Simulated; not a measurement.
# C5: results and run times by method

C5 has 5 atoms, and is taken here with a charge of −1 and with spin multiplicity 4, which need not be its ground state. A run at the CCSD(T)/def2-TZVPPD level (185 basis functions) took 6.8 min, on 4 threads of an Arm Neoverse V2, building on an earlier run. Every run below took under ten minutes.

Neighbour distances: C–C 1.30 to 1.33 Å. Single points, computed with an electronic-structure code. Settings: unrestricted; no search from other starts; started from an earlier run. Each run used 4 threads of an Arm Neoverse V2.

| Method | Basis | Energy (hartree) | Correlation energy (hartree) | Wall time | Notes |
| --- | --- | --- | --- | --- | --- |
| PBE-D4 | def2-TZVPD (185 functions) | −190.07408 | – | 3.7 s |  |
| revPBE-D4 | def2-TZVPD (185 functions) | −190.28489 | – | 3.8 s |  |
| r²SCAN-D4 | def2-TZVPD (185 functions) | −190.19913 | – | 12 s |  |
| HF | def2-TZVPD (185 functions) | −189.13260 | – | 9.5 s |  |
| B3LYP-D4 | def2-TZVPD (185 functions) | −190.31244 | – | 4.9 s |  |
| CAM-B3LYP-D4 | def2-TZVPD (185 functions) | −190.18628 | – | 7.0 s |  |
| PBE0-D4 | def2-TZVPD (185 functions) | −190.06022 | – | 10 s |  |
| MP2 | def2-TZVPD (185 functions) | −189.76816 | −0.63555 | 7.0 s | 5 frozen orbitals |
| RPA@PBE | def2-TZVPD (185 functions) | −190.18485 | −1.16545 | 6.0 s | 5 frozen orbitals |
| CCSD(T) | def2-TZVPPD (185 functions) | −189.85527 | −0.72266 | 6.8 min | 5 frozen orbitals |

No ratio to PBE-D4/def2-TZVPD is drawn for the higher levels, because of different settings or a start from an earlier run. The highest filled level lies above zero in at least one run, where the extra charge is then held only by the finite basis. ⟨S²⟩ of the unrestricted determinant reaches 4.05, against 3.75 for a pure spin state.

The CCSD(T)/def2-TZVPPD run was launched with `dft run in.yaml --threads 4 --pin off --events-out ev --progress --plain --max-ram 3916MiB`.

Times are wall-clock times, each measured once on a host shared with other jobs, which makes it rough. The times of the program are those of a development build of December 2026. Results belong to these settings; their convergence is not shown here.
